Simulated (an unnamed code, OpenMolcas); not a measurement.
Timings for C2H2O2: LDA, CCSD(T) and more

C2H2O2 (SMILES O=C1CO1) has 6 atoms, and is taken here as neutral and with spin multiplicity 1. A run at the CCSD(T)/def2-TZVPP level (152 basis functions) needed 13 s in the unnamed code, on 2 threads of an Intel Xeon at 2.6 GHz.

Neighbour distances: C–O 1.18 to 1.50 Å, C–C 1.44 Å, C–H 1.08 Å. Single points, run with the unnamed code. Each one ran with 2 threads of an Intel Xeon at 2.6 GHz.

Method     Basis                       Energy (hartree)  Correlation energy (hartree)  HOMO–LUMO gap (eV)  Dipole (D)  Wall time  Notes
LDA        def2-TZVPP (152 functions)  −226.13560        –                             5.41                –           0.60 s
revPBE-D4  def2-TZVPP (152 functions)  −227.85898        –                             5.51                –           0.90 s
B97M-V     def2-TZVPP (152 functions)  −227.86357        –                             6.32                –           3.4 s
r²SCAN-D4  def2-TZVPP (152 functions)  −227.79069        –                             6.08                3.17        1.9 s      also forces
HSE06-D4   def2-TZVPP (152 functions)  −227.64691        –                             7.43                –           1.4 s
PBE0-D4    def2-TZVPP (152 functions)  −227.65772        –                             8.23                –           1.1 s
ωB97X-V    def2-TZVPP (152 functions)  −227.83125        –                             13.10               –           3.3 s
PBE-QIDH   def2-TZVPP (152 functions)  −227.61598        –                             –                   –           2.1 s      4 frozen orbitals
MP2        def2-QZVPP (288 functions)  −227.50583        −0.83321                      –                   –           6.5 s      4 frozen orbitals
RPA@PBE    def2-TZVPP (152 functions)  −227.80382        −1.19017                      –                   –           2.0 s      4 frozen orbitals
CCSD(T)    def2-TZVPP (152 functions)  −227.47915        −0.81654                      –                   –           13 s       4 frozen orbitals

With matching settings and hardware, PBE-QIDH/def2-TZVPP took about 0.62 times as long as B97M-V/def2-TZVPP, RPA@PBE/def2-TZVPP about 0.59 times and CCSD(T)/def2-TZVPP about 3.7 times. A ratio under one can come from fewer iterations or a quieter host. No ratio to B97M-V/def2-TZVPP is drawn for MP2/def2-QZVPP, since the runs differ in settings.

Another geometry was used too. Neighbour distances: C–O 1.18 to 1.47 Å, C–C 1.45 Å, C–H 1.08 Å. Single points, computed with OpenMolcas 26.06. Each run used 1 thread of an Arm Neoverse V1.

Method   Basis                       Energy (hartree)  Correlation energy (hartree)  HOMO–LUMO gap (eV)  Dipole (D)  Notes
HF       def2-SVP (66 functions)     −226.38825        –                             16.72               3.47        also forces
PBE0     def2-SVP (66 functions)     −227.38833        –                             8.33                2.88        also forces
MP2      6-311++G** (102 functions)  −227.29733        −0.66830                      –                   –           4 frozen orbitals
CCSD(T)  def-SVP (66 functions)      −227.04592        −0.65766                      –                   –           4 frozen orbitals

The CCSD(T)/def2-TZVPP run was launched with:
    dft run in.yaml --threads 2 --pin off --events-out ev --progress --plain --max-ram 4352MiB

Each time is the wall time of a single run on a shared host, where other jobs can slow it. The times of the unnamed code are those of a development build of December 2026. Unless noted, its times include a search for a lower state from other starts. The results hold for the settings shown, and need not be converged.
